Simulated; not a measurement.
# Timings for FeP: PBE and r²SCAN

The system is a crystal of composition FeP. A run at the r²SCAN level (2 atoms, 12×12×12 k mesh) finished in 21 s, on 2 threads of an Intel Xeon Platinum 8124M (Skylake/Cascade Lake).

Cell: 2 atoms, space group F-43m, edges of 3.516 Å, angles of 60°, 15.36 Å³ per atom. Single points with forces and stress, computed with an electronic-structure code. Settings: spin-polarised.

| Method | Basis | k mesh | Gap (eV) | Pressure (GPa) | Wall time | Hardware | Notes |
| --- | --- | --- | --- | --- | --- | --- | --- |
| PBE | PAW with unfrozen cores, 440 eV | 13×13×13 | none | 0.0 | 54 s | 1 thread, Intel Xeon Platinum 8375C (Ice Lake) |  |
| r²SCAN | PAW, 500 eV | 12×12×12 | none | −2.5 | 21 s | 2 threads, Intel Xeon Platinum 8124M (Skylake/Cascade Lake) | also populations |

No cost ratio is given, since the runs differ in hardware and settings.

Starting cell: 2 atoms, space group F-43m, edges of 3.665 Å, angles of 60°, 17.40 Å³ per atom. Relaxation of cell and atoms, run with an electronic-structure code. Further output: populations. Settings: plane waves to 500 eV with PAW; a 14×14×14 k mesh; spin-polarised. r²SCAN took 2.8 min on 1 thread of an Arm Neoverse V1. Result: relaxed volume 17.26 Å³/atom, no gap, net moment 2.52 μB.

The r²SCAN (single point) run was launched with `dft run input.yaml --threads 2 --pin off --max-ram 2662MiB --backend cpu --events-out ev --progress --plain --runs-dir out`.

Times are wall-clock times, each measured once on a host shared with other jobs, which makes it rough. The times of the program are those of a development build of December 2026. With spin, its times can include a search for a lower state. Some runs may not have reached the lowest state. Results belong to these settings; their convergence is not shown here.
